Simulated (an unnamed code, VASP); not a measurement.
# Mg7CdO8 at 2 levels of theory: results, times and hardware

The system is a periodic cell of composition Mg7CdO8. A run at the HSE06 level (64 atoms, 1×1×1 k mesh) finished in 3.1 min in the unnamed code, on 7 threads of an Arm Neoverse V2.

Cell: 64 atoms, space group P1, edges of 8.590 Å, angles of 90°, 9.90 Å³ per atom. Single point with forces, populations and analysis of states, run with the unnamed code. Settings: plane waves to 420 eV with PAW; a 1×1×1 k mesh; no spin polarisation. HSE06 took 3.1 min on 7 threads of an Arm Neoverse V2. Result: gap 4.40 eV, largest force 0.132 eV/Å.

The cell is the same as above. Single point with forces and stress, computed with VASP 6.6.1. Settings: plane waves to 520 eV with PAW (Cd, Mg, O); a 1×1×1 shifted k mesh; no spin polarisation; PBEsol with 1 MPI rank on an Intel Xeon Platinum 8259CL (Cascade Lake). Result: gap 4.62 eV, pressure −0.1 GPa, largest force 0.115 eV/Å.

Each time is the wall time of a single run on a shared host, where other jobs can slow it. The unnamed code was a development build of December 2026, and later builds may differ in speed. Gaps are read on the k mesh, which can miss the band edges. The 1×1×1 mesh is coarse, and a denser one would cost more. The results hold for the settings shown, and need not be converged.
